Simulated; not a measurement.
# C2H3B: results and run times by method

C2H3B (SMILES [B+]=C[CH2]) has 6 atoms, and is taken here with a charge of +1 and with spin multiplicity 2. A run at the CCSD(T)/def2-TZVP level (111 basis functions) took 24 s, on 1 thread of an AMD EPYC 7R43 (Zen 3). Every run below took under a minute.

Neighbour distances: C–C 1.36 Å, B–C 1.46 Å, C–H 1.10 Å. Single points, computed with an electronic-structure code. Settings: unrestricted. Hardware for each run: 1 thread of an AMD EPYC 7R43 (Zen 3).
- PBE0 (def2-TZVPD, 138 functions; also forces): 5.4 s; energy −102.30344 hartree
- CCSD(T) (def2-TZVP, 111 functions; 3 frozen orbitals): 24 s; energy −102.18588 hartree, correlation energy −0.38554 hartree

No ratio is drawn from the two times, since the runs differ in settings.

Another geometry was used too. Neighbour distances: C–C 1.35 Å, B–C 1.43 Å, C–H 1.08 to 1.12 Å. Single point, run with an electronic-structure code. Settings: def2-SVP (57 functions); unrestricted; no search from other starts. r²SCAN-D4 took 2.4 s on 1 thread of an AMD EPYC 7R43 (Zen 3). Result: energy −102.25655 hartree.

The CCSD(T)/def2-TZVP run was launched with `dft run input.yaml --threads 1 --pin off --max-ram 2610MiB --events-out events.jsonl --progress --plain --runs-dir runs`.

Times are wall-clock times, each measured once on a shared host, where other jobs can slow it. The times of the program are those of a development build of December 2026. Unless noted, its times include a search for a lower state from other starts. Results belong to these settings; their convergence is not shown here.
